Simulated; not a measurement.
# How long does r²SCAN take for BaSrLaWO6?

The system is a periodic cell of composition BaSrLaWO6. A run at the r²SCAN level (20 atoms, 6×6×4 k mesh) took 14 min, on 2 threads of an Intel Xeon Platinum 8375C (Ice Lake).

Cell: 20 atoms, space group P-1, edges of 6.076, 6.121 and 8.593 Å, angles of 90.3°, 90.9° and 90.2°, 15.98 Å³ per atom. Single points with forces, stress, populations and field gradients, run with an electronic-structure code. Settings: a 6×6×4 k mesh; spin-polarised. Each run used 2 threads of an Intel Xeon Platinum 8375C (Ice Lake).
- PBE (plane waves to 420 eV with PAW): 6.3 min; no gap, pressure −3.1 GPa, largest force 0.866 eV/Å, net moment 1.94 μB
- r²SCAN (plane waves to 500 eV with PAW; also fields on a grid): 14 min; gap 0.04 eV, pressure −5.5 GPa, largest force 1.021 eV/Å, net moment 2.00 μB

No cost ratio is given, since the runs differ in settings. The forces show that the atoms are well away from equilibrium.

The r²SCAN run was launched with `dft run input.yaml --threads 2 --pin off --max-ram 5120MiB --backend cpu --events-out ev --progress --plain --runs-dir out`.

Times are wall-clock times, each measured once on a host shared with other jobs, which makes it rough. The program was a development build of December 2026, and later builds may differ in speed. With spin, its times can include a search for a lower state. Gaps are read on the k mesh, which can miss the band edges. Results belong to these settings; their convergence is not shown here.
